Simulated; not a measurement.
# The cost of calculations on AlBSiH5O

AlBSiH5O has 9 atoms, and is taken here with a charge of +1 and with spin multiplicity 1. A run at the CCSD(T)/def2-TZVPP level (216 basis functions) needed 66 s, on 2 threads of an Arm Neoverse V2. Every run below took under five minutes.

Neighbour distances include: Al–Si 2.43 Å, B–Si 2.22 Å, Al–B 2.12 Å, B–O 1.34 Å. Single points, run with an electronic-structure code. Settings: def2-TZVPP (216 functions). Hardware for each run: 2 threads of an Arm Neoverse V2.
- PBE-D4: 2.5 s; energy −634.38859 hartree
- r²SCAN-D4: 6.0 s; energy −634.68040 hartree
- B3LYP-D4: 3.3 s; energy −634.84577 hartree
- PBE0-D4: 3.6 s; energy −634.43855 hartree, HOMO–LUMO gap 3.84 eV
- ωB97M-V: 11 s; energy −634.70077 hartree
- CCSD(T) (12 frozen orbitals): 66 s; energy −633.69829 hartree, correlation energy −0.60705 hartree

With matching settings and hardware, r²SCAN-D4 took about 2.4 times as long as PBE-D4, ωB97M-V about 4.2 times and CCSD(T) about 26 times.

The CCSD(T) run was launched with `dft run in.yaml --threads 2 --pin off --events-out ev --progress --plain --max-ram 4352MiB`.

Each time is the wall time of a single run on a host shared with other jobs, which makes it rough. The program was a development build of December 2026, and later builds may differ in speed. Unless noted, its times include a search for a lower state from other starts. The results hold for the settings shown, and need not be converged.
